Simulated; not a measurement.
# The cost of calculations on C3H7BO2Si

C3H7BO2Si (SMILES BO[SiH](C#C)OC) has 14 atoms, and is taken here as neutral and with spin multiplicity 1. A run at the r²SCAN-D4/def2-SVP level (137 basis functions) needed 1.5 s, on 4 threads of an Arm Neoverse V2.

Neighbour distances include: Si–O 1.62 Å, Si–C 1.86 Å, C–O 1.40 Å, B–O 1.31 Å. Single points, run with an electronic-structure code. Each run used 4 threads of an Arm Neoverse V2.
- r²SCAN-D4 (def2-SVP, 137 functions; no search from other starts): 1.5 s; energy −582.84701 hartree
- HF (STO-3G, 46 functions): 0.12 s; energy −573.97131 hartree

No cost ratio is given, since the runs differ in settings.

The r²SCAN-D4/def2-SVP run was launched with `dft run input.yaml --threads 4 --pin off --max-ram 7830MiB --events-out events.jsonl --progress --plain --runs-dir runs`.

Times are wall-clock times, each measured once on a shared host, where other jobs can slow it. The program was a development build of December 2026, and later builds may differ in speed. Unless noted, its times include a search for a lower state from other starts. Results belong to these settings; their convergence is not shown here.
